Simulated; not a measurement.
# C2H4AlN: results and run times by method

C2H4AlN has 8 atoms, and is taken here as neutral and with spin multiplicity 1. A run at the CCSD(T)/def2-TZVPP level (191 basis functions) took 53 s, on 2 threads of an Intel Xeon Platinum 8259CL (Cascade Lake). Every run below took under a minute.

Neighbour distances include: Al–N 1.93 Å, Al–C 1.79 to 1.93 Å, C–N 1.29 Å, N–H 1.02 Å. Single points, run with an electronic-structure code. Settings: def2-TZVPP (191 functions). Hardware for each run: 2 threads of an Intel Xeon Platinum 8259CL (Cascade Lake).

| Method | Energy (hartree) | Correlation energy (hartree) | HOMO–LUMO gap (eV) | Wall time | Notes |
| --- | --- | --- | --- | --- | --- |
| PBE-D4 | −375.45403 | – | – | 3.8 s |  |
| r²SCAN-D4 | −375.64915 | – | – | 6.0 s |  |
| B3LYP-D4 | −375.78912 | – | – | 3.7 s |  |
| PBE0-D4 | −375.48019 | – | 2.76 | 4.0 s |  |
| ωB97M-V | −375.68244 | – | – | 12 s |  |
| CCSD(T) | −375.03779 | −0.65801 | – | 53 s | 8 frozen orbitals |

On like hardware and at like settings, r²SCAN-D4 took about 1.6 times as long as PBE-D4, ωB97M-V about 3.0 times and CCSD(T) about 14 times.

The CCSD(T) run was launched with `dft run in.yaml --threads 2 --pin off --events-out ev --progress --plain --max-ram 4352MiB`.

Times are wall-clock times, each measured once on a host shared with other jobs, which makes it rough. The times of the program are those of a development build of December 2026. Unless noted, its times include a search for a lower state from other starts. The results hold for the settings shown, and need not be converged.
